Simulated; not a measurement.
What PBE and r²SCAN cost for RhS2

The system is a crystal of composition RhS2. A run at the r²SCAN+U level (3 atoms, 6×6×4 k mesh) finished in 21 s, on 2 threads of an Intel Xeon 6975P-C (Granite Rapids). Every run below took under a minute.

Cell: 3 atoms, space group P-3m1, edges of 3.493, 3.493 and 5.634 Å, angles of 90°, 90° and 120°, 19.84 Å³ per atom. Single points with forces and stress, computed with an electronic-structure code. Settings: a 6×6×4 k mesh; spin-polarised.

Method    Basis        Gap (eV)  Pressure (GPa)  Largest force (eV/Å)  Net moment (μB)  Wall time  Hardware                                        Notes
PBE+U     PAW, 420 eV  none      7.4             0.823                 4.00             5.6 s      2 threads, Intel Xeon 6975P-C (Granite Rapids)  U = 6 eV on Rh; total moment held
PBEsol+U  PAW, 420 eV  none      −13.9           1.613                 0.00             2.0 s      2 threads, Arm Neoverse V2                      U = 6 eV on Rh; total moment held; also populations
r²SCAN+U  PAW, 500 eV  none      −10.8           1.444                 0.00             21 s       2 threads, Intel Xeon 6975P-C (Granite Rapids)  U = 6 eV on Rh; also fields on a grid

No ratio to PBE+U is drawn for r²SCAN+U, since the runs differ in settings. The forces show that the atoms are well away from equilibrium.

The r²SCAN+U run was launched with:
    dft run input.yaml --threads 2 --pin off --max-ram 5632MiB --backend cpu --events-out ev --progress --plain --runs-dir out

Each time is the wall time of a single run on a host shared with other jobs, which makes it rough. The program was a development build of December 2026, and later builds may differ in speed. With spin, its times can include a search for a lower state. Some runs may not have reached the lowest state. The results hold for the settings shown, and need not be converged.
